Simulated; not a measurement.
# W18Se37 at 4 levels of theory: results, times and hardware

The system is a supercell of composition W18Se37 with a charge of −1 per cell. A run at the HSE06 level (55 atoms, 1×1×1 shifted k mesh) needed 3.8 min, on one NVIDIA H100 GPU and 2 threads of an AMD EPYC 7R13 (Zen 3), building on an earlier run. Every run below took under five minutes.

Cell: 55 atoms, edges of 9.750, 9.750 and 12.826 Å, angles of 90°, 90° and 120°, 19.20 Å³ per atom. Single points with forces, computed with an electronic-structure code. Settings: a 1×1×1 shifted k mesh; spin-polarised; total moment held. Each run used one NVIDIA H100 GPU and 2 threads of an AMD EPYC 7R13 (Zen 3).

| Method | Basis | Gap (eV) | Largest force (eV/Å) | Net moment (μB) | Wall time | Notes |
| --- | --- | --- | --- | --- | --- | --- |
| LDA | PAW (an earlier set), 420 eV | 0.19 | 0.541 | 1.00 | 9.9 s |  |
| PBE | PAW (an earlier set), 550 eV | 0.29 | 0.015 | 1.00 | 12 s |  |
| r²SCAN | PAW (an earlier set), 500 eV | 0.54 | 0.447 | 1.00 | 11 s |  |
| HSE06 | PAW (an earlier set), 420 eV | – | 0.583 | – | 3.8 min | started from an earlier run; also populations, field gradients and analysis of states |

No ratio to PBE is drawn for r²SCAN or HSE06, since the runs differ in settings. At one k point in this cell, the results of HSE06 may be off.

Times are wall-clock times, each measured once on a shared host, where other jobs can slow it. Other jobs may have used the GPU too. The program was a development build of December 2026, and later builds may differ in speed. With spin, its times can include a search for a lower state. Gaps lie between the cell's highest filled and lowest empty level on the k mesh. The 1×1×1 mesh is coarse, and a denser one would cost more. The results hold for the settings shown, and need not be converged.
